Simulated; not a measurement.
# GaSi2H2ClF2: results and run times by method

GaSi2H2ClF2 has 8 atoms, and is taken here as neutral and with spin multiplicity 1. A run at the r²SCAN-D4/def2-SVP level (124 basis functions) took 1.4 s, on 2 threads of an Intel Xeon 6975P-C (Granite Rapids). Every run below took under ten seconds.

Neighbour distances include: Ga–Cl 2.46 Å, Ga–Si 2.91 Å, Si–Cl 2.41 Å, Si–Si 2.31 Å. Single points, computed with an electronic-structure code. Hardware for each run: 2 threads of an Intel Xeon 6975P-C (Granite Rapids).

| Method | Basis | Energy (hartree) | HOMO–LUMO gap (eV) | Wall time | Notes |
| --- | --- | --- | --- | --- | --- |
| r²SCAN-D4 | def2-SVP (124 functions) | −3164.16310 | 3.21 | 1.4 s | no search from other starts |
| HF | STO-3G (57 functions) | −3123.90879 | – | 1.3 s |  |

No cost ratio is given, since the runs differ in settings.

The r²SCAN-D4/def2-SVP run was launched with `dft run input.yaml --threads 2 --pin off --max-ram 4350MiB --events-out events.jsonl --progress --plain --runs-dir runs`.

Each time is the wall time of a single run on a host shared with other jobs, which makes it rough. The times of the program are those of a development build of December 2026. Unless noted, its times include a search for a lower state from other starts. The results hold for the settings shown, and need not be converged.
